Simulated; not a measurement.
# BPNH2F3 at 3 levels of theory: results, times and hardware

BPNH2F3 (SMILES FBNP(F)F) has 8 atoms, and is taken here as neutral and with spin multiplicity 1. A run at the CCSD(T)/def2-SVP level (98 basis functions) needed 9.0 s, on 1 thread of an Intel Xeon 6975P-C (Granite Rapids). Every run below took under ten seconds.

Neighbour distances include: P–F 1.61 Å, P–N 1.70 Å, B–F 1.33 Å, B–N 1.41 Å. Single points, run with an electronic-structure code. Each one ran with 1 thread of an Intel Xeon 6975P-C (Granite Rapids).

| Method | Basis | Energy (hartree) | Correlation energy (hartree) | Wall time | Notes |
| --- | --- | --- | --- | --- | --- |
| MP2 | def2-TZVPP (225 functions) | −720.91901 | −1.19006 | 4.8 s | 10 frozen orbitals |
| CCSD(T) | def2-SVP (98 functions) | −720.07271 | −0.95721 | 9.0 s | 10 frozen orbitals |

No ratio is drawn from the two times, since the runs differ in settings.

Another geometry was used too. Neighbour distances include: P–F 1.62 Å, P–N 1.68 Å, B–F 1.32 Å, B–N 1.40 Å. Single point, computed with an electronic-structure code. Settings: def2-SVP (98 functions); no search from other starts. r²SCAN-D4 took 1.4 s on 1 thread of an Intel Xeon 6975P-C (Granite Rapids). Result: energy −721.25139 hartree, HOMO–LUMO gap 6.64 eV.

The CCSD(T)/def2-SVP run was launched with `dft run input.yaml --threads 1 --pin off --max-ram 2610MiB --events-out events.jsonl --progress --plain --runs-dir runs`.

Times are wall-clock times, each measured once on a host shared with other jobs, which makes it rough. The program was a development build of December 2026, and later builds may differ in speed. Unless noted, its times include a search for a lower state from other starts. The results hold for the settings shown, and need not be converged.
